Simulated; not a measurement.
K2RuCl6 at 2 levels of theory: results, times and hardware

The system is a crystal of composition K2RuCl6. A run at the PBE0 level (9 atoms, 2×2×2 k mesh) finished in 34 s, on 2 threads of an Intel Xeon 6975P-C (Granite Rapids).

Starting cell: 9 atoms, space group Fm-3m, edges of 6.890 Å, angles of 60°, 25.70 Å³ per atom. Relaxation of cell and atoms, computed with an electronic-structure code. Further output: populations. Settings: plane waves to 420 eV with PAW; an 8×8×8 k mesh; spin-polarised. PBE took 3.6 min on 1 thread of an Arm Neoverse V2. Result: relaxed volume 27.33 Å³/atom, no gap, net moment 2.00 μB.

Another cell: 9 atoms, space group Fm-3m, edges of 6.970 Å, angles of 60°, 26.61 Å³ per atom. Single point with forces, stress, DOS, Bader charges, populations and fields on a grid, run with an electronic-structure code. Settings: plane waves to 420 eV with PAW; a 2×2×2 k mesh; no spin polarisation. PBE0 took 34 s on 2 threads of an Intel Xeon 6975P-C (Granite Rapids). Result: no gap, pressure −3.3 GPa, largest force 1.034 eV/Å.

The forces show that the atoms are well away from equilibrium.

The PBE0 run was launched with:
    dft run input.yaml --threads 2 --pin off --max-ram 5120MiB --backend cpu --events-out ev --progress --plain --runs-dir out

Each time is the wall time of a single run on a host shared with other jobs, which makes it rough. The times of the program are those of a development build of December 2026. With spin, its times can include a search for a lower state. The 2×2×2 mesh is coarse, and a denser one would cost more. The results hold for the settings shown, and need not be converged.
